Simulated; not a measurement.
# The cost of calculations on CH7GeMgS

CH7GeMgS (SMILES [CH3][GeH]([MgH])[SH2+]) has 11 atoms, and is taken here with a charge of +1 and with spin multiplicity 1. A run at the r²SCAN-D4/def2-SVP level (117 basis functions) needed 1.9 s, on 2 threads of an Intel Xeon at 2.7 GHz. Every run below took under ten seconds.

Neighbour distances include: Ge–S 2.51 Å, Mg–Ge 2.56 Å, Ge–C 2.01 Å, Ge–H 1.59 Å. Single points, run with an electronic-structure code. Each run used 2 threads of an Intel Xeon at 2.7 GHz.

| Method | Basis | Energy (hartree) | Wall time | Notes |
| --- | --- | --- | --- | --- |
| r²SCAN-D4 | def2-SVP (117 functions) | −2716.75328 | 1.9 s | no search from other starts |
| HF | STO-3G (48 functions) | −2683.40327 | 0.45 s |  |

No cost ratio is given, since the runs differ in settings.

The r²SCAN-D4/def2-SVP run was launched with `dft run input.yaml --threads 2 --pin off --max-ram 4350MiB --events-out events.jsonl --progress --plain --runs-dir runs`.

Each time is the wall time of a single run on a host shared with other jobs, which makes it rough. The program was a development build of December 2026, and later builds may differ in speed. Unless noted, its times include a search for a lower state from other starts. The results hold for the settings shown, and need not be converged.
